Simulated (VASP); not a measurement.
# Timings for Ge8I2: PBE and r²SCAN

The system is a slab of composition Ge8I2. A relaxation of the atoms at the r²SCAN level (10 atoms, 7×7×1 k mesh) finished in 62 min in VASP, with 4 MPI ranks on an Intel Xeon 6975P-C (Granite Rapids).

Starting cell: 10 atoms, edges of 4.014, 4.014 and 29.751 Å, angles of 90°, 90° and 120°. Relaxation of the atoms, computed with VASP 6.6.1. Settings: plane waves to 520 eV with PAW (Ge_d, I); a 7×7×1 k mesh; no spin polarisation. r²SCAN took 62 min with 4 MPI ranks on an Intel Xeon 6975P-C (Granite Rapids). Result: gap 0.26 eV.

Another structure of this composition, at the start: 10 atoms, edges of 4.016, 4.016 and 29.758 Å, angles of 90°, 90° and 120°. Relaxation of the atoms, computed with VASP 6.6.1. Settings: plane waves to 520 eV with PAW (Ge_d, I); a 7×7×1 k mesh; no spin polarisation. PBE took 28 min with 4 MPI ranks on an Intel Xeon Platinum 8375C (Ice Lake). Result: no gap.

The r²SCAN run was launched with `mpirun -np 4 vasp_std > vasp.out`.

Each time is the wall time of a single run on a shared host, where other jobs can slow it. Gaps lie between the cell's highest filled and lowest empty level on the k mesh. The results hold for the settings shown, and need not be converged.
